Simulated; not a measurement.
# What LDA and CCSD(T) cost for CH4BrNSSi

CH4BrNSSi (SMILES S[SiH2]N=CBr) has 9 atoms, and is taken here as neutral and with spin multiplicity 1. A run at the CCSD(T)/def2-TZVPP level (250 basis functions) finished in 73 s, on 4 threads of an AMD EPYC 9R45 (Zen 5). Every run below took under five minutes.

Neighbour distances include: C–Br 1.92 Å, Si–S 2.12 Å, Si–N 1.74 Å, C–N 1.23 Å. Single points, run with an electronic-structure code. Each run used 4 threads of an AMD EPYC 9R45 (Zen 5).

| Method | Basis | Energy (hartree) | Correlation energy (hartree) | HOMO–LUMO gap (eV) | Dipole (D) | Wall time | Notes |
| --- | --- | --- | --- | --- | --- | --- | --- |
| LDA | def2-TZVPP (250 functions) | −3350.29379 | – | 4.01 | – | 0.65 s |  |
| BLYP-D4 | def2-TZVPP (250 functions) | −3357.20658 | – | 4.12 | – | 0.95 s |  |
| B97M-V | def2-TZVPP (250 functions) | −3356.55131 | – | 4.80 | – | 3.2 s |  |
| r²SCAN-D4 | def2-TZVPP (250 functions) | −3357.07833 | – | 4.57 | 1.22 | 2.1 s | also forces |
| HSE06-D4 | def2-TZVPP (250 functions) | −3356.51870 | – | 5.58 | – | 1.9 s |  |
| LC-ωPBE | def2-TZVPP (250 functions) | −3356.56488 | – | 11.39 | – | 1.4 s |  |
| PBE0-D4 | def2-TZVPP (250 functions) | −3356.53341 | – | 6.36 | – | 1.7 s |  |
| PBE-QIDH | def2-TZVPP (250 functions) | −3356.03003 | – | – | – | 2.9 s | 21 frozen orbitals |
| MP2 | def2-QZVPP (463 functions) | −3354.99079 | −1.29625 | – | – | 9.5 s | 21 frozen orbitals |
| RPA@PBE | def2-TZVPP (250 functions) | −3355.05134 | −1.50170 | – | – | 2.0 s | 21 frozen orbitals |
| CCSD(T) | def2-TZVPP (250 functions) | −3354.63432 | −1.01381 | – | – | 73 s | 21 frozen orbitals |

On like hardware and at like settings, PBE-QIDH/def2-TZVPP took about as long as B97M-V/def2-TZVPP, RPA@PBE/def2-TZVPP about 0.63 times as long and CCSD(T)/def2-TZVPP about 23 times as long. A ratio under one can come from fewer iterations or a quieter host. No ratio to B97M-V/def2-TZVPP is drawn for MP2/def2-QZVPP, since the runs differ in settings.

The CCSD(T)/def2-TZVPP run was launched with `dft run in.yaml --threads 4 --pin off --events-out ev --progress --plain --max-ram 10444MiB`.

Times are wall-clock times, each measured once on a shared host, where other jobs can slow it. The program was a development build of December 2026, and later builds may differ in speed. Unless noted, its times include a search for a lower state from other starts. The results hold for the settings shown, and need not be converged.
